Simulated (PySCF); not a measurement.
# Timings for Tl2F2: PBE, ωB97X and more

Tl2F2 has 4 atoms, and is taken here as neutral and with spin multiplicity 1. A run at the ωB97X level (80 basis functions) needed 3.3 s in PySCF, on 2 threads of an Arm Neoverse V2, building on an earlier run. Every run below took under ten seconds.

Neighbour distances: Tl–F 2.31 Å. Single points with forces, run with PySCF 2.14.0. Settings: Tl def2-SVP with ECP60, F def2-SVP (80 functions); density fitting; started from an earlier run. Each run used 2 threads of an Arm Neoverse V2.
- PBE: 2.6 s; energy −544.59450 hartree, HOMO–LUMO gap 4.33 eV
- M06-L: 3.4 s; energy −544.91611 hartree, HOMO–LUMO gap 4.84 eV
- r²SCAN: 3.2 s; energy −544.78891 hartree, HOMO–LUMO gap 4.87 eV
- ωB97X: 3.3 s; energy −544.73444 hartree, HOMO–LUMO gap 9.93 eV

No ratio to PBE is drawn for M06-L, r²SCAN or ωB97X, because of a start from an earlier run.

The ωB97X run was launched with `OMP_NUM_THREADS=2 python run.py`.

Each time is the wall time of a single run on a shared host, where other jobs can slow it. The results hold for the settings shown, and need not be converged.
